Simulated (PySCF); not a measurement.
# Timings for C2H8BNO: PBE, B3LYP and more

C2H8BNO (SMILES [BH2-]1COC[NH2+]1) has 13 atoms, and is taken here as neutral and with spin multiplicity 1. An NMR calculation at the B3LYP/pcSseg-2 level (292 basis functions) finished in 42 s in PySCF, on 1 thread of an Arm Neoverse V1. Every run below took under five minutes.

Neighbour distances include: C–O 1.36 to 1.45 Å, C–N 1.49 Å, B–N 1.65 Å, B–C 1.64 Å. NMR calculations, computed with PySCF 2.14.0 (with in-house routines). Settings: pcSseg-2 (292 functions); density fitting. Each one ran with 1 thread of an Arm Neoverse V1.

| Method | Mean C shielding (ppm) | Mean H shielding (ppm) | HOMO–LUMO gap (eV) | Wall time |
| --- | --- | --- | --- | --- |
| KT2 | 106.7 | 27.76 | 5.16 | 57 s |
| PBE | 101.6 | 27.74 | 4.98 | 56 s |
| B3LYP | 103.0 | 28.06 | 6.65 | 42 s |
| LC-ωPBE | 113.8 | 28.07 | 11.76 | 63 s |
| PBE0 | 109.3 | 27.93 | 7.17 | 33 s |

With matching settings and hardware, B3LYP took about 0.75 times as long as PBE. A ratio under one can come from fewer iterations or a quieter host. No ratio to PBE is drawn for LC-ωPBE or PBE0, because of possibly different loads on the hosts.

Each time is the wall time of a single run on a shared host, where other jobs can slow it. The results hold for the settings shown, and need not be converged.
